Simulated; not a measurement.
# What PBEsol and r²SCAN cost for Ga16Sb13P3

The system is a periodic cell of composition Ga16Sb13P3. A run at the r²SCAN level (64 atoms, 2×2×2 k mesh) finished in 3.0 min, on 8 threads of an Intel Xeon Platinum 8259CL (Cascade Lake).

Cell: 64 atoms, space group P1, edges of 11.972, 11.970 and 11.970 Å, angles of 90.1°, 90° and 90°, 26.80 Å³ per atom. Single points, run with an electronic-structure code. Settings: a 2×2×2 k mesh; no spin polarisation. Each run used 8 threads of an Intel Xeon Platinum 8259CL (Cascade Lake).

| Method | Basis | Gap (eV) | Wall time | Notes |
| --- | --- | --- | --- | --- |
| PBEsol | PAW, 420 eV | 0.08 | 2.1 min | also analysis of states |
| r²SCAN | PAW, 500 eV | 0.16 | 3.0 min |  |

No cost ratio is given, since the runs differ in settings.

The r²SCAN run was launched with `dft run input.yaml --threads 8 --pin off --max-ram 40960MiB --backend cpu --events-out ev --progress --plain --runs-dir out`.

Each time is the wall time of a single run on a shared host, where other jobs can slow it. The program was a development build of December 2026, and later builds may differ in speed. Gaps are read on the k mesh, which can miss the band edges. The results hold for the settings shown, and need not be converged.
